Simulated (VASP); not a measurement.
Timings for Cr4: PBE and r²SCAN

The system is a slab of composition Cr4. A run at the r²SCAN level (4 atoms, 16×16×1 k mesh) took 46 min in VASP, with 1 MPI rank on an AMD EPYC (Zen 5).

Starting cell: 4 atoms, edges of 4.028, 4.028 and 18.467 Å, angles of 90°, 90° and 120°. Relaxation of the atoms, run with VASP 6.6.1. Further output: populations. Settings: plane waves to 520 eV with PAW (Cr_pv); a 10×10×1 k mesh; spin-polarised. PBE took 30 min with 1 MPI rank on an AMD EPYC (Zen 5). Result: no gap, net moment 3.84 μB.

Another structure of this composition: 4 atoms, edges of 2.450, 2.450 and 22.002 Å, angles of 90°, 90° and 109.5°. Single point with forces, stress and populations, run with VASP 6.6.1. Settings: plane waves to 440 eV with PAW (Cr_pv); a 16×16×1 k mesh; spin-polarised. r²SCAN took 46 min with 1 MPI rank on an AMD EPYC (Zen 5). Result: no gap, largest force 0.509 eV/Å.

The forces show that the atoms are well away from equilibrium. The time of r²SCAN includes a first step with PBE, which took 16 min.

Each step of the r²SCAN run was launched with:
    mpirun -np 1 vasp_std > vasp.out

Each time is the wall time of a single run on a host shared with other jobs, which makes it rough. Some runs may not have reached the lowest state. Results belong to these settings; their convergence is not shown here.
